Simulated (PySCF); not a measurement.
# Timings for C6H8FNS: HCTH407 and PBE0

C6H8FNS (SMILES CC(C)c1sncc1F) has 17 atoms, and is taken here as neutral and with spin multiplicity 1. An NMR calculation at the PBE0/pcSseg-1 level (200 basis functions) needed 34 s in PySCF, on 1 thread of an Arm Neoverse V1. Every run below took under a minute.

Neighbour distances include: N–S 1.63 Å, C–S 1.72 Å, C–F 1.34 Å, C–N 1.31 Å. NMR calculation, run with PySCF 2.14.0 (with in-house routines). Settings: pcSseg-1 (200 functions); density fitting. PBE0 took 34 s on 1 thread of an Arm Neoverse V1. Result: mean C shielding 93.5 ppm, mean H shielding 29.22 ppm, HOMO–LUMO gap 6.45 eV.

Another geometry was used too. Neighbour distances include: N–S 1.67 Å, C–S 1.72 Å, C–F 1.33 Å, C–N 1.30 Å. NMR calculation, computed with PySCF 2.14.0 (with in-house routines). Settings: pcSseg-1 (200 functions); density fitting; continuum solvent, water. HCTH407 took 27 s on 1 thread of an Arm Neoverse V1. Result: mean C shielding 91.1 ppm, mean H shielding 29.02 ppm, HOMO–LUMO gap 4.35 eV.

Times are wall-clock times, each measured once on a host shared with other jobs, which makes it rough. The results hold for the settings shown, and need not be converged.
